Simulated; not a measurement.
What PBE and r²SCAN cost for In4SbAs3

The system is a crystal of composition In4SbAs3. A run at the r²SCAN level (8 atoms, 6×6×6 k mesh) needed 74 s, on 4 threads of an Arm Neoverse N1. Every run below took under ten minutes.

Cell: 8 atoms, space group R3m, edges of 14.600 Å, angles of 17.3°, 30.15 Å³ per atom. Single points with forces, stress and bands on a path, run with an electronic-structure code. Settings: a 6×6×6 k mesh; no spin polarisation. Hardware for each run: 4 threads of an Arm Neoverse N1.

Method  Basis        Gap (eV)  Pressure (GPa)  Largest force (eV/Å)  Wall time
PBE     PAW, 420 eV  none      1.8             0.055                 57 s
r²SCAN  PAW, 500 eV  none      0.0             0.000                 74 s

No ratio is drawn from the two times, since the runs differ in settings.

Starting cell: 8 atoms, space group R3m, edges of 14.785 Å, angles of 17.3°, 31.30 Å³ per atom. Relaxation of cell and atoms, computed with an electronic-structure code. Settings: plane waves to 500 eV with PAW; a 6×6×6 k mesh; no spin polarisation. r²SCAN took 5.1 min on 4 threads of an Arm Neoverse N1. Result: relaxed volume 30.15 Å³/atom, no gap.

The r²SCAN (single point) run was launched with:
    dft run input.yaml --threads 4 --pin off --max-ram 6451MiB --backend cpu --events-out ev --progress --plain --runs-dir out

Each time is the wall time of a single run on a host shared with other jobs, which makes it rough. The times of the program are those of a development build of December 2026. Results belong to these settings; their convergence is not shown here.
